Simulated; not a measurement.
# Timings for C3H5O2: B97M-V, B3LYP5 and more

C3H5O2 has 10 atoms, and is taken here as neutral and with spin multiplicity 2. A run at the B3LYP5/aug-cc-pVDZ level (160 basis functions) finished in 17 s, on 4 threads of an Arm Neoverse V1. Every run below took under a minute.

Neighbour distances: C–O 1.25 Å, C–C 1.52 to 1.56 Å, C–H 1.09 to 1.10 Å. Single points with forces, run with an electronic-structure code. Hardware for each run: 4 threads of an Arm Neoverse V1.

| Method | Basis | Energy (hartree) | Dipole (D) | Wall time | Notes |
| --- | --- | --- | --- | --- | --- |
| B97M-V | 6-31G* (80 functions) | −267.66665 | 3.14 | 24 s | restricted open-shell |
| B3LYP5 | aug-cc-pVDZ (160 functions) | −267.60468 | 3.33 | 17 s | unrestricted |
| LC-ωPBE | aug-cc-pVDZ (160 functions) | −267.57717 | 3.20 | 5.5 s | unrestricted; no search from other starts |

No ratio to B97M-V/6-31G* is drawn for B3LYP5/aug-cc-pVDZ or LC-ωPBE/aug-cc-pVDZ, since the runs differ in settings.

The B3LYP5/aug-cc-pVDZ run was launched with `dft run in.yaml --threads 4 --pin off --events-out ev --progress --plain --max-ram 10444MiB`.

Each time is the wall time of a single run on a host shared with other jobs, which makes it rough. The program was a development build of December 2026, and later builds may differ in speed. Unless noted, its times include a search for a lower state from other starts. Results belong to these settings; their convergence is not shown here.
